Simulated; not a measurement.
# The cost of calculations on GeP2H

GeP2H has 4 atoms, and is taken here with a charge of +1 and with spin multiplicity 3, which need not be its ground state. A run at the CCSDT(Q)/cc-pVDZ level (68 basis functions) needed 3.4 min, on 1 thread of an Arm Neoverse V1.

Neighbour distances: Ge–P 2.29 Å, P–P 2.05 Å, P–H 1.43 Å. Single points, computed with an electronic-structure code. Settings: cc-pVDZ (68 functions); unrestricted. Hardware for each run: 1 thread of an Arm Neoverse V1.

| Method | Energy (hartree) | Correlation energy (hartree) | Wall time | Notes |
| --- | --- | --- | --- | --- |
| PBE | −2759.31364 | – | 17 s |  |
| r²SCAN | −2759.86792 | – | 39 s |  |
| HF | −2757.08366 | – | 15 s |  |
| B3LYP | −2760.01398 | – | 13 s |  |
| PBE0 | −2759.41122 | – | 8.0 s |  |
| ωB97M-V | −2759.77040 | – | 39 s |  |
| B2PLYP | −2759.25134 | – | 24 s | 24 frozen orbitals |
| MP2 | −2757.32894 | −0.24527 | 23 s | 24 frozen orbitals |
| RPA@PBE | −2757.53317 | −0.50383 | 26 s | 24 frozen orbitals |
| CCSD(T) | −2757.40122 | −0.31757 | 82 s | 24 frozen orbitals |
| CCSDT(Q) | −2757.40651 | −0.32284 | 3.4 min | 24 frozen orbitals |

No ratio to PBE is drawn for the higher levels, because of different settings or searches for a lower state. ⟨S²⟩ of the unrestricted determinant reaches 2.41, against 2.00 for a pure spin state. CCSDT(Q) lies 5.29 millihartree below CCSD(T). The T1 diagnostic reaches 0.067, so coupled cluster is less dependable here than usual.

The CCSDT(Q) run was launched with `dft run in.yaml --threads 1 --pin off --events-out ev --progress --plain --max-ram 2393MiB`.

Times are wall-clock times, each measured once on a host shared with other jobs, which makes it rough. The program was a development build of December 2026, and later builds may differ in speed. Unless noted, its times include a search for a lower state from other starts. Results belong to these settings; their convergence is not shown here.
